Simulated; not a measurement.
# What r²SCAN and CCSD(T) cost for C4H5BN2

C4H5BN2 (SMILES Bc1cncnc1) has 12 atoms, and is taken here as neutral and with spin multiplicity 1. A run at the CCSD(T)/def2-SVP level (123 basis functions) took 50 s, on 2 threads of an AMD EPYC (Zen 3). Every run below took under a minute.

Neighbour distances include: C–N 1.33 Å, C–C 1.41 Å, B–C 1.54 Å, C–H 1.10 Å. Single points, computed with an electronic-structure code. Each one ran with 2 threads of an AMD EPYC (Zen 3).
- MP2 (def2-TZVPP, 287 functions; 7 frozen orbitals): 31 s; energy −289.15439 hartree, correlation energy −1.09982 hartree
- CCSD(T) (def2-SVP, 123 functions; 7 frozen orbitals): 50 s; energy −288.71454 hartree, correlation energy −0.98280 hartree

No cost ratio is given, since the runs differ in settings.

Another geometry was used too. Neighbour distances include: C–N 1.32 Å, C–C 1.40 Å, B–C 1.55 Å, C–H 1.08 Å. Single point, computed with an electronic-structure code. Settings: def2-SVP (123 functions); no search from other starts. r²SCAN-D4 took 4.8 s on 2 threads of an AMD EPYC (Zen 3). Result: energy −289.36949 hartree, HOMO–LUMO gap 2.89 eV.

The CCSD(T)/def2-SVP run was launched with `dft run input.yaml --threads 2 --pin off --max-ram 5220MiB --events-out events.jsonl --progress --plain --runs-dir runs`.

Times are wall-clock times, each measured once on a shared host, where other jobs can slow it. The program was a development build of December 2026, and later builds may differ in speed. Unless noted, its times include a search for a lower state from other starts. The results hold for the settings shown, and need not be converged.
